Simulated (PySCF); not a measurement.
# What mPW1PW91 and PBE0 cost for C8H14N2Si

C8H14N2Si (SMILES C[SiH](C1CCC1)n1ccnc1) has 25 atoms, and is taken here as neutral and with spin multiplicity 1. A run at the PBE0/def2-SVP level (228 basis functions) needed 22 s in PySCF, on 1 thread of an AMD EPYC 7B13 (Zen 3). Every run below took under a minute.

Neighbour distances include: Si–N 1.76 Å, Si–C 1.90 Å, C–N 1.30 to 1.37 Å, C–C 1.36 to 1.54 Å. NMR calculation, run with PySCF 2.14.0 (with in-house routines). Settings: 6-31G* (186 functions); density fitting. mPW1PW91 took 37 s on 1 thread of an AMD EPYC 7B13 (Zen 3). Result: mean C shielding 140.5 ppm, mean H shielding 29.29 ppm, HOMO–LUMO gap 7.28 eV.

The geometry is the same as above. Single point, computed with PySCF 2.14.0 (with in-house routines). Settings: def2-SVP (228 functions); density fitting. PBE0 took 22 s on 1 thread of an AMD EPYC 7B13 (Zen 3). Result: energy −711.26530 hartree, HOMO–LUMO gap 7.22 eV, dipole 4.16 D.

Each time is the wall time of a single run on a host shared with other jobs, which makes it rough. The results hold for the settings shown, and need not be converged.
